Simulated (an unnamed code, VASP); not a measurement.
# PbCl2 at 9 levels of theory: results, times and hardware

The system is a crystal of composition PbCl2. A run at the G₀W₀@PBE level (3 atoms, 4×4×4 k mesh) took 13 min in the unnamed code, on 2 threads of an Arm Neoverse V2.

Cell: 3 atoms, space group Fm-3m, edges of 4.924 Å, angles of 59.9°, 28.10 Å³ per atom. Single points, computed with the unnamed code. Settings: no spin polarisation.

| Method | Basis | k mesh | Gap (eV) | Pressure (GPa) | Wall time | Hardware | Notes |
| --- | --- | --- | --- | --- | --- | --- | --- |
| PBE | PAW, 420 eV | 4×4×4 | 3.39 | 1.9 | 1.4 s | 4 threads, Arm Neoverse N1 | also forces, stress and fields on a grid |
| r²SCAN | PAW, 500 eV | 6×6×6 | 3.88 | 0.9 | 9.5 s | 2 threads, Arm Neoverse N1 | also forces, stress, bands on a path and fields on a grid |
| HSE06 | PAW, 420 eV | 4×4×4 | 4.36 | 1.1 | 20 s | 4 threads, Arm Neoverse N1 | also forces, stress and fields on a grid |
| PBE0 | PAW, 420 eV | 4×4×4 | 5.06 | 1.0 | 1.7 min | 2 threads, Arm Neoverse N1 | also forces, stress and bands on a path |
| G₀W₀@HSE06 | PAW, 420 eV | 4×4×4 | 5.17 | – | 5.1 min | 2 threads, Arm Neoverse V2 | 317 empty bands; screening to 140 eV; contour deformation |
| G₀W₀@LDA | PAW, 420 eV | 4×4×4 | 4.60 | – | 2.4 min | 2 threads, Arm Neoverse V2 | 317 empty bands; screening to 140 eV; contour deformation |
| G₀W₀@PBE | PAW, 420 eV | 4×4×4 | 4.79 | – | 13 min | 2 threads, Arm Neoverse V2 | 582 empty bands; screening to 210 eV; contour deformation |

At the same numerical settings on the same kind of machine, HSE06 took about 14 times as long as PBE. No ratio to PBE is drawn for the other higher levels, since the runs differ in hardware and settings. From PBE to HSE06 the gap goes from 3.39 to 4.36 eV. The 5.17 eV of G₀W₀@HSE06 is a quasiparticle gap; its starting point has 4.36 eV.

The cell is the same as above. Single points with forces and stress, run with VASP 6.6.1. Settings: no spin polarisation.

| Method | Basis | k mesh | Gap (eV) | Pressure (GPa) | Hardware | Notes |
| --- | --- | --- | --- | --- | --- | --- |
| PBE | PAW (Cl, Pb_d), 500 eV | 4×4×4 | 3.40 | 1.8 | 1 MPI rank, Intel Xeon 6975P-C (Granite Rapids) |  |
| r²SCAN+rVV10 | PAW (Cl, Pb_d), 550 eV | 6×6×6 | 3.84 | 0.0 | 1 MPI rank, Intel Xeon 6975P-C (Granite Rapids) | also fields on a grid |
| HSE06 | PAW (Cl, Pb_d), 400 eV | 4×4×4 | 4.36 | 1.0 | 1 MPI rank, AMD EPYC 7R13 (Zen 3) | also fields on a grid |

Starting cell: 3 atoms, edges of 4.942 Å, angles of 59.9°, 28.39 Å³ per atom. Relaxations of cell and atoms, computed with the unnamed code. Settings: a 6×6×6 k mesh; no spin polarisation. Each run used 2 threads of an Arm Neoverse N1.

| Method | Basis | Relaxed volume (Å³/atom) | Gap (eV) | Wall time |
| --- | --- | --- | --- | --- |
| PBE-D4 | PAW, 420 eV | 28.46 | 3.44 | 8.4 s |
| r²SCAN+rVV10 | PAW, 500 eV | 28.10 | 3.83 | 44 s |

No cost ratio is given, since the runs differ in settings.

The G₀W₀@PBE run was launched with `dft run input.yaml --threads 2 --pin off --max-ram 3686MiB --backend cpu --events-out ev --progress --plain --runs-dir out`.

Times are wall-clock times, each measured once on a host shared with other jobs, which makes it rough. The unnamed code was a development build of December 2026, and later builds may differ in speed. Gaps are read on the k mesh, which can miss the band edges. The results hold for the settings shown, and need not be converged.
